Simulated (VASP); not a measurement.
# How long does r²SCAN take for Al4N?

The system is a crystal of composition Al4N. A run at the r²SCAN level (5 atoms, 10×10×10 k mesh) needed 17 min in VASP, with 1 MPI rank on an Intel Xeon.

Cell: 5 atoms, space group I4/m, edges of 5.101 Å, angles of 95.2°, 95.2° and 145°, 14.52 Å³ per atom. Single points with forces and stress, run with VASP 6.6.1. Settings: a 10×10×10 k mesh; no spin polarisation. Each one ran with 1 MPI rank on an Intel Xeon.

| Method | Basis | Gap (eV) | Pressure (GPa) | Largest force (eV/Å) | Wall time | Notes |
| --- | --- | --- | --- | --- | --- | --- |
| PBE | PAW (Al, N), 600 eV | none | −0.1 | 0.008 | 4.3 min | also fields on a grid |
| r²SCAN | PAW (Al, N), 660 eV | none | −3.3 | 0.194 | 17 min |  |

No ratio is drawn from the two times, since the runs differ in settings. The time of r²SCAN includes a first step with PBE, which took 5.0 min.

Each step of the r²SCAN run was launched with `mpirun -np 1 vasp_std > vasp.out`.

Times are wall-clock times, each measured once on a host shared with other jobs, which makes it rough. Results belong to these settings; their convergence is not shown here.
